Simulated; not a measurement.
What LDA and CCSD(T) cost for CH4AlNS

CH4AlNS (SMILES [AlH2][N]=CS) has 8 atoms, and is taken here as neutral and with spin multiplicity 1. A run at the CCSD(T)/def2-TZVPP level (202 basis functions) took 56 s, on 2 threads of an Arm Neoverse V1. Every run below took under a minute.

Neighbour distances include: C–S 1.77 Å, Al–N 1.75 Å, C–N 1.24 Å, S–H 1.34 Å. Single points, run with an electronic-structure code. Each one ran with 2 threads of an Arm Neoverse V1.

Method     Basis                       Energy (hartree)  Correlation energy (hartree)  HOMO–LUMO gap (eV)  Dipole (D)  Wall time  Notes
LDA        def2-TZVPP (202 functions)  −732.69269        –                             3.93                –           1.4 s
revPBE-D4  def2-TZVPP (202 functions)  −735.80744        –                             4.03                –           2.2 s
B97M-V     def2-TZVPP (202 functions)  −735.77955        –                             4.61                –           11 s
r²SCAN-D4  def2-TZVPP (202 functions)  −735.83248        –                             4.41                2.03        6.0 s      also forces
HSE06-D4   def2-TZVPP (202 functions)  −735.55658        –                             5.40                –           3.5 s
PBE0-D4    def2-TZVPP (202 functions)  −735.57537        –                             6.16                –           3.2 s
ωB97X-V    def2-TZVPP (202 functions)  −735.80634        –                             10.36               –           9.5 s
PBE-QIDH   def2-TZVPP (202 functions)  −735.37886        –                             –                   –           6.0 s      12 frozen orbitals
MP2        def2-QZVPP (374 functions)  −734.83466        −0.65982                      –                   –           18 s       12 frozen orbitals
RPA@PBE    def2-TZVPP (202 functions)  −735.13931        −1.04191                      –                   –           5.5 s      12 frozen orbitals
CCSD(T)    def2-TZVPP (202 functions)  −734.83450        −0.68255                      –                   –           56 s       12 frozen orbitals

With matching settings and hardware, PBE-QIDH/def2-TZVPP took about 4.1 times as long as LDA/def2-TZVPP, RPA@PBE/def2-TZVPP about 3.8 times and CCSD(T)/def2-TZVPP about 38 times. No ratio to LDA/def2-TZVPP is drawn for r²SCAN-D4/def2-TZVPP or MP2/def2-QZVPP, since the runs differ in settings.

The CCSD(T)/def2-TZVPP run was launched with:
    dft run in.yaml --threads 2 --pin off --events-out ev --progress --plain --max-ram 4352MiB

Times are wall-clock times, each measured once on a host shared with other jobs, which makes it rough. The times of the program are those of a development build of December 2026. Unless noted, its times include a search for a lower state from other starts. Results belong to these settings; their convergence is not shown here.
